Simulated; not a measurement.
# How long does HSE06 take for Ti36AgO72?

The system is a supercell of composition Ti36AgO72 with a charge of +1 per cell. A run at the HSE06 level (109 atoms, 1×1×1 k mesh) finished in 25 s, on one NVIDIA H100 GPU and 4 threads of an AMD EPYC 7R13 (Zen 3), building on an earlier run. Every run below took under a minute.

Cell: 109 atoms, edges of 11.396, 11.396 and 11.091 Å, angles of 110°, 110° and 90°, 11.56 Å³ per atom. Single points with forces, run with an electronic-structure code. Settings: no spin polarisation. Each one ran with one NVIDIA H100 GPU and 4 threads of an AMD EPYC 7R13 (Zen 3).

| Method | Basis | k mesh | Gap (eV) | Largest force (eV/Å) | Wall time | Notes |
| --- | --- | --- | --- | --- | --- | --- |
| PBE | PAW (an earlier set), 420 eV | 2×2×2 shifted | 1.48 | 0.095 | 18 s | started from an earlier run; also populations and analysis of states |
| r²SCAN | PAW (an earlier set), 500 eV | 1×1×1 | 1.48 | 0.205 | 12 s |  |
| HSE06 | PAW (an earlier set), 420 eV | 1×1×1 | 2.57 | 0.369 | 25 s | started from an earlier run; also populations and analysis of states |

No ratio to PBE is drawn for r²SCAN or HSE06, since the runs differ in settings.

Each time is the wall time of a single run on a host shared with other jobs, which makes it rough. Other jobs may have used the GPU too. The times of the program are those of a development build of December 2026. Gaps lie between the cell's highest filled and lowest empty level on the k mesh. The results hold for the settings shown, and need not be converged.
